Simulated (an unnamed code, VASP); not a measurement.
# ZnCl2: results and run times by method

The system is a slab of composition ZnCl2. A run at the HSE06 level (3 atoms, 6×6×1 k mesh) finished in 51 s in the unnamed code, on one NVIDIA H100 GPU and 2 threads of an AMD EPYC 7R13 (Zen 3).

Cell: 3 atoms, edges of 3.555, 3.555 and 28.996 Å, angles of 90°, 90° and 120°. Single points with forces, stress and bands on a path, computed with the unnamed code. Settings: no spin polarisation.

| Method | Basis | k mesh | Gap (eV) | Largest force (eV/Å) | Wall time | Hardware | Notes |
| --- | --- | --- | --- | --- | --- | --- | --- |
| PBE | PAW, 420 eV | 12×12×1 | 4.62 | 0.194 | 4.5 s | 2 threads, AMD EPYC 7R13 (Zen 3) |  |
| r²SCAN | PAW, 500 eV | 12×12×1 | 5.36 | 0.001 | 8.0 s | 2 threads, AMD EPYC 7R13 (Zen 3) |  |
| HF | PAW, 420 eV | 6×6×1 | 12.71 | 0.464 | 58 s | 1 × NVIDIA H100 + 2 threads, AMD EPYC 7R13 (Zen 3) |  |
| HSE06 | PAW, 420 eV | 6×6×1 | 6.18 | 0.035 | 51 s | 1 × NVIDIA H100 + 2 threads, AMD EPYC 7R13 (Zen 3) | also fields on a grid |
| PBE0 | PAW, 420 eV | 6×6×1 | 6.90 | 0.023 | 74 s | 1 × NVIDIA H100 + 2 threads, AMD EPYC 7R13 (Zen 3) |  |

No ratio to PBE is drawn for r²SCAN, HSE06 or PBE0, since the runs differ in hardware or settings.

Another structure of this composition, at the start: 3 atoms, edges of 3.600, 3.600 and 28.996 Å, angles of 90°, 90° and 120°. Relaxations of the atoms and part of the cell, run with the unnamed code. Settings: a 12×12×1 k mesh; no spin polarisation. Hardware for each run: one NVIDIA H100 GPU and 2 threads of an AMD EPYC 7R13 (Zen 3).

| Method | Basis | Gap (eV) | Wall time | Notes |
| --- | --- | --- | --- | --- |
| LDA | PAW, 420 eV | 4.59 | 40 s |  |
| r²SCAN | PAW, 500 eV | 5.36 | 51 s | also fields on a grid |

No cost ratio is given, since the runs differ in settings.

Cell: 3 atoms, edges of 3.555, 3.555 and 28.996 Å, angles of 90°, 90° and 120°. Single points with forces and stress, run with VASP 6.6.1. Settings: no spin polarisation.

| Method | Basis | k mesh | Gap (eV) | Largest force (eV/Å) | Hardware | Notes |
| --- | --- | --- | --- | --- | --- | --- |
| PBE | PAW (Cl, Zn), 400 eV | 12×12×1 | 4.62 | 0.212 | 1 MPI rank, Intel Xeon |  |
| r²SCAN | PAW (Cl, Zn), 440 eV | 12×12×1 | 5.37 | 0.019 | 1 MPI rank, Intel Xeon |  |
| PBE0 | PAW (Cl, Zn), 400 eV | 6×6×1 | 6.89 | 0.040 | 1 MPI rank, AMD EPYC (Zen 5) | also fields on a grid |

The starting cell is the same as just above. Relaxation of the atoms and part of the cell, computed with the unnamed code. Settings: plane waves to 420 eV with PAW; a 6×6×1 k mesh; no spin polarisation. HSE06 took 2.4 min on one NVIDIA H100 GPU and 2 threads of an AMD EPYC 7R13 (Zen 3). Result: gap 6.11 eV.

Each step of the PBE0 (VASP) run was launched with `mpirun -np 1 vasp_std > vasp.out`.

Times are wall-clock times, each measured once on a shared host, where other jobs can slow it. Other jobs may have used the GPU too. The unnamed code was a development build of December 2026, and later builds may differ in speed. Gaps lie between the cell's highest filled and lowest empty level on the k mesh. Results belong to these settings; their convergence is not shown here.
